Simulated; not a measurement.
# Be13Lu: results and run times by method

The system is a periodic cell of composition Be13Lu. A relaxation of cell and atoms at the r²SCAN level (28 atoms, 6×6×6 k mesh) finished in 3.9 min, on 1 thread of an Arm Neoverse V1. Every run below took under five minutes.

Starting cell: 28 atoms, space group Fm-3c, edges of 7.155 Å, angles of 60°, 9.25 Å³ per atom. Relaxations of cell and atoms, computed with an electronic-structure code. Settings: a 6×6×6 k mesh; no spin polarisation. Hardware for each run: 1 thread of an Arm Neoverse V1.

| Method | Basis | Relaxed volume (Å³/atom) | Gap (eV) | Wall time |
| --- | --- | --- | --- | --- |
| PBE | PAW, 420 eV | 9.20 | none | 2.4 min |
| r²SCAN | PAW, 500 eV | 9.19 | none | 3.9 min |

No cost ratio is given, since the runs differ in settings.

The r²SCAN run was launched with `dft run input.yaml --threads 1 --pin off --max-ram 2560MiB --backend cpu --events-out ev --progress --plain --runs-dir out`.

Each time is the wall time of a single run on a shared host, where other jobs can slow it. The times of the program are those of a development build of December 2026. The results hold for the settings shown, and need not be converged.
